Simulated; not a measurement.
# C3H7BO: results and run times by method

C3H7BO (SMILES C=CB(C)O) has 12 atoms, and is taken here as neutral and with spin multiplicity 1. A run at the CCSD(T)/def2-SVP level (105 basis functions) finished in 8.4 s, on 2 threads of an Intel Xeon at 2.7 GHz.

Neighbour distances include: B–O 1.36 Å, C–C 1.34 Å, B–C 1.56 to 1.58 Å, O–H 0.97 Å. Single points, run with an electronic-structure code. Each run used 2 threads of an Intel Xeon at 2.7 GHz.
- MP2 (def2-TZVPP, 253 functions; 5 frozen orbitals): 7.5 s; energy −218.20151 hartree, correlation energy −0.83831 hartree
- CCSD(T) (def2-SVP, 105 functions; 5 frozen orbitals): 8.4 s; energy −217.86803 hartree, correlation energy −0.75289 hartree

No cost ratio is given, since the runs differ in settings.

Another geometry was used too. Neighbour distances include: B–O 1.34 Å, C–C 1.33 Å, B–C 1.57 to 1.60 Å, O–H 0.96 Å. Single point, run with an electronic-structure code. Settings: def2-SVP (105 functions); no search from other starts. r²SCAN-D4 took 1.6 s on 2 threads of an Intel Xeon at 2.7 GHz. Result: energy −218.35269 hartree.

The CCSD(T)/def2-SVP run was launched with `dft run input.yaml --threads 2 --pin off --max-ram 4350MiB --events-out events.jsonl --progress --plain --runs-dir runs`.

Each time is the wall time of a single run on a shared host, where other jobs can slow it. The program was a development build of December 2026, and later builds may differ in speed. Unless noted, its times include a search for a lower state from other starts. The results hold for the settings shown, and need not be converged.
